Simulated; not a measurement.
Timings for In2B2Te3O: PBE and r²SCAN

The system is a periodic cell of composition In2B2Te3O. A run at the r²SCAN level (8 atoms, 8×8×4 k mesh) needed 9.6 min, on 1 thread of an Intel Xeon 6975P-C (Granite Rapids).

Cell: 8 atoms, space group P1, edges of 4.770, 4.777 and 9.059 Å, angles of 74.2°, 86.9° and 79.6°, 24.41 Å³ per atom. Single points with forces, stress, bands on a path, DOS, Bader charges, populations and fields on a grid, computed with an electronic-structure code. Settings: an 8×8×4 k mesh; no spin polarisation. Each one ran with 1 thread of an Intel Xeon 6975P-C (Granite Rapids).

Method  Basis        Gap (eV)  Pressure (GPa)  Largest force (eV/Å)  Wall time
PBE     PAW, 420 eV  none      0.0             0.003                 5.7 min
r²SCAN  PAW, 500 eV  none      −1.1            0.228                 9.6 min

No ratio is drawn from the two times, since the runs differ in settings.

The r²SCAN run was launched with:
    dft run input.yaml --threads 1 --pin off --max-ram 2560MiB --backend cpu --events-out ev --progress --plain --runs-dir out

Each time is the wall time of a single run on a host shared with other jobs, which makes it rough. The program was a development build of December 2026, and later builds may differ in speed. The results hold for the settings shown, and need not be converged.
